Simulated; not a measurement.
# How long does r²SCAN take for C2H3Si?

C2H3Si (SMILES C=C=[Si-2].[H+]) has 6 atoms, and is taken here with a charge of −1 and with spin multiplicity 1. A run at the r²SCAN-D4/def2-SVPD level (88 basis functions) needed 1.9 s, on 1 thread of an Arm Neoverse V1. Every run below took under ten seconds.

Neighbour distances: Si–C 1.76 Å, C–C 1.31 Å, C–H 1.10 to 1.11 Å. No bond of normal length joins C2H2Si and H, which come within 1.97 Å. Single points, run with an electronic-structure code. Hardware for each run: 1 thread of an Arm Neoverse V1.
- r²SCAN-D4 (def2-SVPD, 88 functions; no search from other starts): 1.9 s; energy −367.19096 hartree
- HF (STO-3G, 22 functions): 0.10 s; energy −361.76725 hartree

No ratio is drawn from the two times, since the runs differ in settings.

The r²SCAN-D4/def2-SVPD run was launched with `dft run input.yaml --threads 1 --pin off --max-ram 2610MiB --events-out events.jsonl --progress --plain --runs-dir runs`.

Times are wall-clock times, each measured once on a shared host, where other jobs can slow it. The program was a development build of December 2026, and later builds may differ in speed. Unless noted, its times include a search for a lower state from other starts. Results belong to these settings; their convergence is not shown here.
